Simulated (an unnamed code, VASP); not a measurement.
# What r²SCAN cost for K2LiScF6

The system is a crystal of composition K2LiScF6. A relaxation of the atoms at the r²SCAN level (10 atoms, 5×5×5 k mesh) needed 42 s in the unnamed code, on 2 threads of an Arm Neoverse V2, building on an earlier run.

Starting cell: 10 atoms, space group Fm-3m, edges of 5.936 Å, angles of 60°, 14.79 Å³ per atom. Relaxation of the atoms, run with the unnamed code. Further output: DOS, Bader charges, populations and fields on a grid. Settings: plane waves to 500 eV with PAW; a 5×5×5 k mesh; no spin polarisation; started from an earlier run. r²SCAN took 42 s on 2 threads of an Arm Neoverse V2. Result: gap 7.56 eV.

Starting cell: 10 atoms, space group Fm-3m, edges of 5.862 Å, angles of 60°, 14.24 Å³ per atom. Relaxation of cell and atoms, run with VASP 6.6.1. Settings: plane waves to 600 eV with PAW (F, K_sv, Li_sv, Sc_sv); a 6×6×6 k mesh; no spin polarisation; PBEsol. Result: relaxed volume 13.35 Å³/atom, gap 6.95 eV.

The r²SCAN run was launched with `dft run input.yaml --threads 2 --pin off --max-ram 3584MiB --backend cpu --events-out ev --progress --plain --runs-dir out`.

Times are wall-clock times, each measured once on a shared host, where other jobs can slow it. The times of the unnamed code are those of a development build of December 2026. Gaps are read on the k mesh, which can miss the band edges. Results belong to these settings; their convergence is not shown here.
